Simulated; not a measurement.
# What HF and r²SCAN cost for AlSiN2H

AlSiN2H (SMILES N=[Si]=[N][Al]) has 5 atoms, and is taken here as neutral and with spin multiplicity 3, which need not be its ground state. A run at the r²SCAN-D4/def2-SVP level (69 basis functions) needed 8.4 s, on 1 thread of an AMD EPYC (Zen 3). Every run below took under ten seconds.

Neighbour distances: Si–N 1.64 to 1.68 Å, Al–N 1.72 Å, N–H 1.01 Å. Single points, computed with an electronic-structure code. Settings: unrestricted. Each one ran with 1 thread of an AMD EPYC (Zen 3).

| Method | Basis | Energy (hartree) | Wall time | Notes |
| --- | --- | --- | --- | --- |
| r²SCAN-D4 | def2-SVP (69 functions) | −641.57358 | 8.4 s | no search from other starts |
| HF | STO-3G (29 functions) | −632.54625 | 7.2 s |  |

No cost ratio is given, since the runs differ in settings. ⟨S²⟩ of the unrestricted determinant reaches 2.30, against 2.00 for a pure spin state. A busy host probably lengthened the run of HF/STO-3G.

The r²SCAN-D4/def2-SVP run was launched with `dft run input.yaml --threads 1 --pin off --max-ram 2610MiB --events-out events.jsonl --progress --plain --runs-dir runs`.

Each time is the wall time of a single run on a shared host, where other jobs can slow it. The program was a development build of December 2026, and later builds may differ in speed. Unless noted, its times include a search for a lower state from other starts. The results hold for the settings shown, and need not be converged.
